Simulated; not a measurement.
C2H2F: results and run times by method

C2H2F (SMILES [C-3][F+][CH2+]) has 5 atoms, and is taken here with a charge of −1 and with spin multiplicity 1. A run at the r²SCAN-D4/def2-SVPD level (79 basis functions) took 0.94 s, on 2 threads of an Intel Xeon at 2.7 GHz. Every run below took under ten seconds.

Neighbour distances: C–F 1.52 to 1.66 Å, C–H 1.12 Å. Single points, computed with an electronic-structure code. Each run used 2 threads of an Intel Xeon at 2.7 GHz.

Method     Basis                     Energy (hartree)  Wall time  Notes
r²SCAN-D4  def2-SVPD (79 functions)  −176.67198        0.94 s     no search from other starts
HF         STO-3G (17 functions)     −173.47587        0.21 s

No cost ratio is given, since the runs differ in settings.

The r²SCAN-D4/def2-SVPD run was launched with:
    dft run input.yaml --threads 2 --pin off --max-ram 4350MiB --events-out events.jsonl --progress --plain --runs-dir runs

Times are wall-clock times, each measured once on a host shared with other jobs, which makes it rough. The program was a development build of December 2026, and later builds may differ in speed. Unless noted, its times include a search for a lower state from other starts. Results belong to these settings; their convergence is not shown here.
